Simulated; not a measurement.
# GaAlH4Cl at 2 levels of theory: results, times and hardware

GaAlH4Cl has 7 atoms, and is taken here with a charge of −1 and with spin multiplicity 1. A run at the r²SCAN-D4/def2-SVPD level (121 basis functions) finished in 2.1 s, on 2 threads of an Arm Neoverse V2.

Neighbour distances: Ga–Cl 2.30 Å, Ga–Al 2.60 Å, Al–H 1.68 Å. No bond of normal length joins GaAlHCl, H, H and H, which come within 0.86 Å. Single points, run with an electronic-structure code. Hardware for each run: 2 threads of an Arm Neoverse V2.

| Method | Basis | Energy (hartree) | Wall time | Notes |
| --- | --- | --- | --- | --- |
| r²SCAN-D4 | def2-SVPD (121 functions) | −2629.37830 | 2.1 s | no search from other starts |
| HF | STO-3G (40 functions) | −2596.51479 | 0.48 s |  |

No cost ratio is given, since the runs differ in settings.

The r²SCAN-D4/def2-SVPD run was launched with `dft run input.yaml --threads 2 --pin off --max-ram 4350MiB --events-out events.jsonl --progress --plain --runs-dir runs`.

Each time is the wall time of a single run on a shared host, where other jobs can slow it. The times of the program are those of a development build of December 2026. Unless noted, its times include a search for a lower state from other starts. Results belong to these settings; their convergence is not shown here.
